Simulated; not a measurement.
# Timings for C2H2N2O: PBE, CCSD(T) and more

C2H2N2O has 7 atoms, and is taken here with a charge of +1 and with spin multiplicity 2. A run at the CCSD(T)/def2-QZVPP level (345 basis functions) finished in 63 s, on one NVIDIA H100 GPU and 2 threads of an AMD EPYC 7R13 (Zen 3).

Neighbour distances: C–O 1.35 Å, N–N 1.39 Å, C–N 1.28 Å, C–H 1.08 Å. Single points, run with an electronic-structure code. Settings: unrestricted.

| Method | Basis | Energy (hartree) | Correlation energy (hartree) | Wall time | Hardware | Notes |
| --- | --- | --- | --- | --- | --- | --- |
| PBE-D4 | def2-TZVPP (183 functions) | −261.53175 | – | 15 s | 2 threads, AMD EPYC 7R13 (Zen 3) |  |
| r²SCAN-D4 | def2-TZVPP (183 functions) | −261.67294 | – | 25 s | 2 threads, AMD EPYC 7R13 (Zen 3) |  |
| B3LYP-D4 | def2-TZVPP (183 functions) | −261.80870 | – | 16 s | 2 threads, AMD EPYC 7R13 (Zen 3) |  |
| PBE0-D4 | def2-TZVPP (183 functions) | −261.51587 | – | 17 s | 2 threads, AMD EPYC 7R13 (Zen 3) |  |
| ωB97M-V | def2-TZVPP (183 functions) | −261.72544 | – | 2.9 min | 2 threads, AMD EPYC 7R13 (Zen 3) |  |
| B2PLYP | def2-TZVPP (183 functions) | −261.60483 | – | 26 s | 2 threads, AMD EPYC 7R13 (Zen 3) | 5 frozen orbitals |
| CCSD(T) | def2-QZVPP (345 functions) | −261.36052 | −0.99232 | 63 s | 1 × NVIDIA H100 + 2 threads, AMD EPYC 7R13 (Zen 3) | 5 frozen orbitals |

No ratio to PBE-D4/def2-TZVPP is drawn for the higher levels, because of different hardware or settings or searches for a lower state.

The CCSD(T)/def2-QZVPP run was launched with `dft run in.yaml --threads 2 --pin off --events-out ev --progress --plain --max-ram 32768MiB --backend cuda --devices 0, --max-vram 18GiB`.

Each time is the wall time of a single run on a host shared with other jobs, which makes it rough. Other jobs may have used the GPU too. The program was a development build of December 2026, and later builds may differ in speed. Unless noted, its times include a search for a lower state from other starts. Results belong to these settings; their convergence is not shown here.
